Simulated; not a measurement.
# C18H8F6N8 at 2 levels of theory: results, times and hardware

C18H8F6N8 (SMILES FC(F)(F)c1cnc(-c2cnc(-c3cnc(-c4cnc(C(F)(F)F)nc4)nc3)nc2)nc1) has 40 atoms, and is taken here as neutral and with spin multiplicity 3, which need not be its ground state. A run at the PBE0-D4/def2-SVP level (488 basis functions) finished in 2.2 min, on 8 threads of an Arm Neoverse V1. Every run below took under five minutes.

Neighbour distances: C–F 1.33 to 1.35 Å, C–N 1.33 to 1.34 Å, C–C 1.40 to 1.52 Å, C–H 1.10 Å. Single points, computed with an electronic-structure code. Settings: def2-SVP (488 functions); unrestricted; no search from other starts; density fitting. Each run used 8 threads of an Arm Neoverse V1.

| Method | Energy (hartree) | Wall time | Notes |
| --- | --- | --- | --- |
| PBE-D4 | −1724.67548 | 30 s | started from an earlier run |
| PBE0-D4 | −1724.66368 | 2.2 min |  |

No ratio is drawn from the two times, since the runs differ in settings.

The PBE0-D4 run was launched with `dft run in.yaml --threads 8 --pin off --events-out ev --progress --plain --max-ram 19148MiB`.

Times are wall-clock times, each measured once on a shared host, where other jobs can slow it. The times of the program are those of a development build of December 2026. Results belong to these settings; their convergence is not shown here.
